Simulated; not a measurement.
# What PBE and r²SCAN cost for MoRe2

The system is a crystal of composition MoRe2. A run at the r²SCAN level (3 atoms, 16×16×16 k mesh) took 51 s, on 1 thread of an Intel Xeon Platinum 8375C (Ice Lake).

Cell: 3 atoms, space group Immm, edges of 4.834 Å, angles of 146.5°, 131.9° and 59.9°, 15.32 Å³ per atom. Single points with forces and stress, computed with an electronic-structure code. Settings: a 16×16×16 k mesh; no spin polarisation. Each run used 1 thread of an Intel Xeon Platinum 8375C (Ice Lake).

| Method | Basis | Gap (eV) | Pressure (GPa) | Largest force (eV/Å) | Wall time | Notes |
| --- | --- | --- | --- | --- | --- | --- |
| PBE | PAW, 420 eV | none | 0.0 | 0.001 | 1.7 min | also bands on a path, DOS, Bader charges, populations and fields on a grid |
| r²SCAN | PAW, 500 eV | none | −4.9 | 0.074 | 51 s |  |

No ratio is drawn from the two times, since the runs differ in settings.

The r²SCAN run was launched with `dft run input.yaml --threads 1 --pin off --max-ram 2560MiB --backend cpu --events-out ev --progress --plain --runs-dir out`.

Each time is the wall time of a single run on a shared host, where other jobs can slow it. The program was a development build of December 2026, and later builds may differ in speed. Results belong to these settings; their convergence is not shown here.
